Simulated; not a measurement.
# BaRe: results and run times by method

The system is a crystal of composition BaRe. A run at the r²SCAN level (2 atoms, 8×8×8 k mesh) needed 3.4 s, on 2 threads of an Arm Neoverse V2.

Cell: 2 atoms, space group Pm-3m, edges of 3.723 Å, angles of 90°, 25.81 Å³ per atom. Single points with forces, stress and populations, run with an electronic-structure code. Settings: an 8×8×8 k mesh; no spin polarisation. Hardware for each run: 2 threads of an Arm Neoverse V2.

| Method | Basis | Gap (eV) | Pressure (GPa) | Wall time | Notes |
| --- | --- | --- | --- | --- | --- |
| LDA | PAW, 420 eV | none | −5.9 | 1.3 s |  |
| PBEsol | PAW, 420 eV | none | −4.1 | 1.4 s |  |
| r²SCAN | PAW, 500 eV | none | −0.4 | 3.4 s | also fields on a grid |

No ratio to LDA is drawn for r²SCAN, since the runs differ in settings.

The r²SCAN run was launched with `dft run input.yaml --threads 2 --pin off --max-ram 2662MiB --backend cpu --events-out ev --progress --plain --runs-dir out`.

Times are wall-clock times, each measured once on a shared host, where other jobs can slow it. The program was a development build of December 2026, and later builds may differ in speed. The results hold for the settings shown, and need not be converged.
